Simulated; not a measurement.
How long does r²SCAN take for Ag4In?

The system is a crystal of composition Ag4In. A run at the r²SCAN level (5 atoms, 12×12×12 k mesh) finished in 1.9 min, on 2 threads of an Arm Neoverse N1.

Cell: 5 atoms, space group R-3m, edges of 3.047, 3.047 and 12.103 Å, angles of 82.8°, 82.8° and 60°, 19.26 Å³ per atom. Single points with forces, stress, Bader charges and fields on a grid, computed with an electronic-structure code. Settings: plane waves to 500 eV with PAW; a 12×12×12 k mesh; no spin polarisation. Each run used 2 threads of an Arm Neoverse N1.

Method  Gap (eV)  Pressure (GPa)  Largest force (eV/Å)  Wall time
PBE     none      −0.3            0.091                 78 s
r²SCAN  none      −2.9            0.071                 1.9 min

No cost ratio is given, since the runs differ in settings.

The r²SCAN run was launched with:
    dft run input.yaml --threads 2 --pin off --max-ram 4096MiB --backend cpu --events-out ev --progress --plain --runs-dir out

Each time is the wall time of a single run on a host shared with other jobs, which makes it rough. The program was a development build of December 2026, and later builds may differ in speed. Results belong to these settings; their convergence is not shown here.
